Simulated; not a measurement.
# C3HF2 at 4 levels of theory: results, times and hardware

C3HF2 (SMILES FC1(F)[C-]=C1) has 6 atoms, and is taken here with a charge of −1 and with spin multiplicity 1. A run at the CCSD(T)/def2-SVPD level (114 basis functions) needed 14 s, on 2 threads of an Arm Neoverse V1. Every run below took under a minute.

Neighbour distances: C–F 1.41 Å, C–C 1.36 to 1.47 Å, C–H 1.09 Å. Single points, run with an electronic-structure code. Each one ran with 2 threads of an Arm Neoverse V1.

| Method | Basis | Energy (hartree) | Correlation energy (hartree) | HOMO–LUMO gap (eV) | Wall time | Notes |
| --- | --- | --- | --- | --- | --- | --- |
| PBE0 | def2-TZVPD (200 functions) | −314.32159 | – | 5.00 | 3.9 s | also forces |
| MP2 | def2-TZVPPD (208 functions) | −314.05054 | −0.97576 | – | 3.6 s | 5 frozen orbitals |
| CCSD(T) | def2-SVPD (114 functions) | −313.55212 | −0.83921 | – | 14 s | 5 frozen orbitals |

No ratio to PBE0/def2-TZVPD is drawn for MP2/def2-TZVPPD or CCSD(T)/def2-SVPD, since the runs differ in settings.

Another geometry was used too. Neighbour distances: C–F 1.43 Å, C–C 1.36 to 1.51 Å, C–H 1.08 Å. Single point, computed with an electronic-structure code. Settings: def2-SVPD (114 functions); no search from other starts. r²SCAN-D4 took 1.6 s on 2 threads of an Arm Neoverse V1. Result: energy −314.14024 hartree.

The CCSD(T)/def2-SVPD run was launched with `dft run input.yaml --threads 2 --pin off --max-ram 4350MiB --events-out events.jsonl --progress --plain --runs-dir runs`.

Times are wall-clock times, each measured once on a shared host, where other jobs can slow it. The program was a development build of December 2026, and later builds may differ in speed. Unless noted, its times include a search for a lower state from other starts. The results hold for the settings shown, and need not be converged.
